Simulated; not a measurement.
# The cost of calculations on WZn47O48

The system is a supercell of composition WZn47O48 with a charge of +4 per cell. A run at the HSE06 level (96 atoms, 1×1×1 shifted k mesh) finished in 38 s, on one NVIDIA GB200 GPU and 8 threads of an Arm Neoverse V2.

Cell: 96 atoms, edges of 9.690, 11.189 and 10.429 Å, angles of 90°, 11.78 Å³ per atom. Single point with forces, populations and analysis of states, run with an electronic-structure code. Settings: plane waves to 420 eV with PAW; a 1×1×1 shifted k mesh; no spin polarisation; symmetry off. HSE06 took 38 s on one NVIDIA GB200 GPU and 8 threads of an Arm Neoverse V2. Result: gap 3.16 eV, largest force 0.824 eV/Å.

The forces show that the atoms are well away from equilibrium.

Starting cell: 96 atoms, edges of 9.690, 11.189 and 10.429 Å, angles of 90°, 11.78 Å³ per atom. Its atoms' positions may differ from those above. Relaxation of the atoms, computed with an electronic-structure code. Further output: populations. Settings: plane waves to 420 eV with PAW; a 1×1×1 shifted k mesh; no spin polarisation; symmetry off. PBEsol took 7.1 s on one NVIDIA GB200 GPU and 8 threads of an Arm Neoverse V2. Result: gap 1.63 eV.

The HSE06 run was launched with `dft run in.yaml --threads 8 --pin off --max-ram 118750MiB --runs-dir r --events-out ev --progress --plain --backend cuda --devices 0, --max-vram 170GiB`.

Each time is the wall time of a single run on a shared host, where other jobs can slow it. Other jobs may have used the GPU too. The program was a development build of December 2026, and later builds may differ in speed. Gaps lie between the cell's highest filled and lowest empty level on the k mesh. The results hold for the settings shown, and need not be converged.
